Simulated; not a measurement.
What PBE0 and CCSD(T) cost for CF2S

CF2S (SMILES FC(F)=S) has 4 atoms, and is taken here as neutral and with spin multiplicity 3, which need not be its ground state. A run at the CCSD(T)/def2-TZVPP level (135 basis functions) took 91 s, on 1 thread of an Intel Xeon Platinum 8375C (Ice Lake). Every run below took under five minutes.

Neighbour distances: C–S 1.79 Å, C–F 1.33 Å. Single point, run with an electronic-structure code. Settings: def2-TZVPP (135 functions); unrestricted. CCSD(T) (8 frozen orbitals) took 91 s on 1 thread of an Intel Xeon Platinum 8375C (Ice Lake). Result: energy −635.12621 hartree, correlation energy −0.81948 hartree.

Another geometry was used too. Neighbour distances: C–S 1.60 Å, C–F 1.31 Å. Single point, run with an electronic-structure code. Settings: def2-TZVPD (163 functions); unrestricted. PBE0 took 14 s on 1 thread of an Intel Xeon Platinum 8375C (Ice Lake). Result: energy −635.58833 hartree.

The CCSD(T)/def2-TZVPP run was launched with:
    dft run input.yaml --threads 1 --pin off --max-ram 2610MiB --events-out events.jsonl --progress --plain --runs-dir runs

Each time is the wall time of a single run on a host shared with other jobs, which makes it rough. The program was a development build of December 2026, and later builds may differ in speed. Unless noted, its times include a search for a lower state from other starts. The results hold for the settings shown, and need not be converged.
